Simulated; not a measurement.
# The cost of calculations on C3H11FSi2

C3H11FSi2 (SMILES CC(C)(F)[SiH2][SiH3]) has 17 atoms, and is taken here as neutral and with spin multiplicity 1. A geometry optimisation at the B3LYP-D4/6-31G* level (120 basis functions) needed 74 s, on 2 threads of an Arm Neoverse V1. Every run below took under five minutes.

Neighbour distances at the start include: Si–Si 2.32 Å, Si–C 1.90 Å, C–F 1.36 Å, C–C 1.50 to 1.51 Å. Geometry optimisations, computed with an electronic-structure code. Settings: 6-31G* (120 functions).
- PBE-D4: 28 s on 2 threads of an Intel Xeon Platinum 8488C (Sapphire Rapids); energy −799.15417 hartree, dipole 1.72 D
- B3LYP-D4: 74 s on 2 threads of an Arm Neoverse V1; energy −799.78662 hartree, dipole 1.74 D

No cost ratio is given, since the runs differ in hardware.

The B3LYP-D4 run was launched with `dft run input.yaml --threads 2 --pin off --max-ram 3072MiB --backend cpu --events-out ev --progress --plain --runs-dir out`.

Times are wall-clock times, each measured once on a host shared with other jobs, which makes it rough. The program was a development build of December 2026, and later builds may differ in speed. Unless noted, its times include a search for a lower state from other starts. The results hold for the settings shown, and need not be converged.
